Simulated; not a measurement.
# Timings for CuBHSO2F: HF and r²SCAN

CuBHSO2F has 7 atoms, and is taken here as neutral and with spin multiplicity 1. A run at the r²SCAN-D4/def2-SVP level (110 basis functions) needed 2.2 s, on 2 threads of an Arm Neoverse V2. Every run below took under ten seconds.

Neighbour distances include: Cu–S 2.18 Å, Cu–F 2.27 Å, Cu–O 2.05 Å, Cu–B 2.52 Å. Single points, run with an electronic-structure code. Hardware for each run: 2 threads of an Arm Neoverse V2.

| Method | Basis | Energy (hartree) | Wall time | Notes |
| --- | --- | --- | --- | --- |
| r²SCAN-D4 | def2-SVP (110 functions) | −2313.82402 | 2.2 s | no search from other starts |
| HF | STO-3G (48 functions) | −2284.33103 | 2.5 s |  |

No cost ratio is given, since the runs differ in settings.

The r²SCAN-D4/def2-SVP run was launched with `dft run input.yaml --threads 2 --pin off --max-ram 4350MiB --events-out events.jsonl --progress --plain --runs-dir runs`.

Each time is the wall time of a single run on a host shared with other jobs, which makes it rough. The program was a development build of December 2026, and later builds may differ in speed. Unless noted, its times include a search for a lower state from other starts. The results hold for the settings shown, and need not be converged.
